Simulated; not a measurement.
# The cost of calculations on B6H2

B6H2 has 8 atoms, and is taken here with a charge of −1 and with spin multiplicity 2. A run at the PBE0-D4/def2-TZVPD level (240 basis functions) took 6.5 s, on 4 threads of an Arm Neoverse V2, building on an earlier run. Every run below took under ten seconds.

Neighbour distances: B–B 1.56 to 1.76 Å, B–H 1.19 Å. Single points, run with an electronic-structure code. Settings: def2-TZVPD (240 functions); unrestricted; no search from other starts; started from an earlier run. Each one ran with 4 threads of an Arm Neoverse V2.

| Method | Energy (hartree) | Wall time |
| --- | --- | --- |
| PBE-D4 | −150.03623 | 4.6 s |
| r²SCAN-D4 | −150.17614 | 9.0 s |
| PBE0-D4 | −150.06155 | 6.5 s |

No ratio to PBE-D4 is drawn for r²SCAN-D4 or PBE0-D4, because of a start from an earlier run.

The PBE0-D4 run was launched with `dft run in.yaml --threads 4 --pin off --events-out ev --progress --plain --max-ram 3916MiB`.

Times are wall-clock times, each measured once on a shared host, where other jobs can slow it. The times of the program are those of a development build of December 2026. Results belong to these settings; their convergence is not shown here.
